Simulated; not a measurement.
What PBE and CCSD(T) cost for AlSi2NH7F

AlSi2NH7F (SMILES [NH2][AlH][SiH](F)[SiH3]) has 12 atoms, and is taken here as neutral and with spin multiplicity 1. A run at the CCSD(T)/def2-TZVPP level (286 basis functions) took 3.9 min, on 4 threads of an Arm Neoverse V1. Every run below took under five minutes.

Neighbour distances include: Si–Si 2.35 Å, Al–Si 2.46 Å, Si–F 1.62 Å, Al–N 1.77 Å. Single points, computed with an electronic-structure code. Each one ran with 4 threads of an Arm Neoverse V1.

Method     Basis                       Energy (hartree)  Correlation energy (hartree)  HOMO–LUMO gap (eV)  Dipole (D)  Wall time  Notes
PBE-D4     def2-TZVPP (286 functions)  −979.80306        –                             4.06                1.53        3.3 s      also forces
r²SCAN-D4  def2-TZVPP (286 functions)  −980.25189        –                             4.50                1.52        6.0 s      also forces
B3LYP-D4   def2-TZVPP (286 functions)  −980.49256        –                             5.53                1.51        7.0 s      also forces
PBE0-D4    def2-TZVPP (286 functions)  −979.88904        –                             5.87                –           4.2 s
ωB97X-V    def2-TZVPP (286 functions)  −980.22120        –                             9.97                –           10 s
B2PLYP     def2-TZVPP (286 functions)  −979.94512        –                             –                   –           7.0 s      17 frozen orbitals
MP2        def2-QZVPP (534 functions)  −978.82566        −0.85392                      –                   –           29 s       17 frozen orbitals
CCSD(T)    def2-TZVPP (286 functions)  −978.81413        −0.87537                      –                   –           3.9 min    17 frozen orbitals

On like hardware and at like settings, r²SCAN-D4/def2-TZVPP took about 1.8 times as long as PBE-D4/def2-TZVPP, and B3LYP-D4/def2-TZVPP about 2.1 times. No ratio to PBE-D4/def2-TZVPP is drawn for the other higher levels, since the runs differ in settings.

The CCSD(T)/def2-TZVPP run was launched with:
    dft run in.yaml --threads 4 --pin off --events-out ev --progress --plain --max-ram 10444MiB

Each time is the wall time of a single run on a host shared with other jobs, which makes it rough. The program was a development build of December 2026, and later builds may differ in speed. Unless noted, its times include a search for a lower state from other starts. The results hold for the settings shown, and need not be converged.
